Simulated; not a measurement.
# How long does CCSD(T) take for C2H6SeSi?

C2H6SeSi (SMILES [SiH3]CC=[Se]) has 10 atoms, and is taken here as neutral and with spin multiplicity 1. A run at the CCSD(T)/def2-TZVPP level (236 basis functions) needed 1.8 min, on 4 threads of an Arm Neoverse V2. Every run below took under five minutes.

Neighbour distances include: C–Se 1.76 Å, Si–C 1.90 Å, C–C 1.46 Å, Si–H 1.48 to 1.49 Å. Single points, computed with an electronic-structure code. Each one ran with 4 threads of an Arm Neoverse V2.

| Method | Basis | Energy (hartree) | Correlation energy (hartree) | HOMO–LUMO gap (eV) | Dipole (D) | Wall time | Notes |
| --- | --- | --- | --- | --- | --- | --- | --- |
| PBE-D4 | def2-TZVPP (236 functions) | −2770.25916 | – | 1.83 | 2.53 | 2.2 s | also forces |
| r²SCAN-D4 | def2-TZVPP (236 functions) | −2770.78851 | – | 2.13 | 2.76 | 4.2 s | also forces |
| PBE0-D4 | def2-TZVPP (236 functions) | −2770.37432 | – | 3.80 | – | 2.8 s |  |
| ωB97M-V | def2-TZVPP (236 functions) | −2770.66818 | – | 8.02 | 2.59 | 10 s | also forces |
| ωB97X-V | def2-TZVPP (236 functions) | −2770.58255 | – | 8.21 | – | 7.0 s |  |
| B2PLYP | def2-TZVPP (236 functions) | −2770.30040 | – | – | – | 5.5 s | 16 frozen orbitals |
| MP2 | def2-QZVPP (453 functions) | −2769.13902 | −1.06629 | – | – | 22 s | 16 frozen orbitals |
| CCSD(T) | def2-TZVPP (236 functions) | −2768.81892 | −0.80620 | – | – | 1.8 min | 16 frozen orbitals |

On like hardware and at like settings, r²SCAN-D4/def2-TZVPP took about 1.9 times as long as PBE-D4/def2-TZVPP, and ωB97M-V/def2-TZVPP about 4.6 times. No ratio to PBE-D4/def2-TZVPP is drawn for the other higher levels, since the runs differ in settings.

The CCSD(T)/def2-TZVPP run was launched with `dft run in.yaml --threads 4 --pin off --events-out ev --progress --plain --max-ram 10444MiB`.

Each time is the wall time of a single run on a shared host, where other jobs can slow it. The times of the program are those of a development build of December 2026. Unless noted, its times include a search for a lower state from other starts. The results hold for the settings shown, and need not be converged.
